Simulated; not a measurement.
# Timings for PdAg3: PBE, RPA@PBE and more

PdAg3 has 4 atoms, and is taken here as neutral and with spin multiplicity 4, which need not be its ground state. A run at the RPA@PBE/def2-TZVP level (160 basis functions) needed 12 s, on 4 threads of an Arm Neoverse V2, building on an earlier run. Every run below took under a minute.

Neighbour distances: Ag–Ag 2.67 Å, Pd–Ag 2.65 to 2.93 Å. Single points, computed with an electronic-structure code. Settings: unrestricted; no search from other starts. Each one ran with 4 threads of an Arm Neoverse V2.

| Method | Basis | Energy (hartree) | Correlation energy (hartree) | Wall time | Notes |
| --- | --- | --- | --- | --- | --- |
| PBE-D4 | def2-TZVP (160 functions) | −568.96916 | – | 7.5 s | core potential; started from an earlier run |
| revPBE-D4 | def2-TZVP (160 functions) | −569.15037 | – | 6.0 s | core potential; started from an earlier run |
| r²SCAN-D4 | def2-TZVP (160 functions) | −569.09525 | – | 28 s | core potential; started from an earlier run |
| HF | STO-3G (108 functions) | −20329.19724 | – | 46 s |  |
| LC-ωPBE | def2-TZVP (160 functions) | −568.93391 | – | 16 s | core potential; started from an earlier run |
| PBE0-D4 | def2-TZVP (160 functions) | −568.87086 | – | 11 s | core potential; started from an earlier run |
| r²SCANh-D4 | def2-TZVP (160 functions) | −569.02359 | – | 33 s | core potential; started from an earlier run |
| MP2 | def2-TZVP (160 functions) | −567.31622 | −1.91041 | 6.5 s | no frozen orbitals; core potential; started from an earlier run |
| RPA@PBE | def2-TZVP (160 functions) | −567.81568 | −2.52911 | 12 s | no frozen orbitals; core potential; started from an earlier run |

No ratio to PBE-D4/def2-TZVP is drawn for the higher levels, because of a start from an earlier run. ⟨S²⟩ of the unrestricted determinant reaches 6.53, against 3.75 for a pure spin state.

The RPA@PBE/def2-TZVP run was launched with `dft run in.yaml --threads 4 --pin off --events-out ev --progress --plain --max-ram 3916MiB`.

Each time is the wall time of a single run on a host shared with other jobs, which makes it rough. The times of the program are those of a development build of December 2026. Results belong to these settings; their convergence is not shown here.
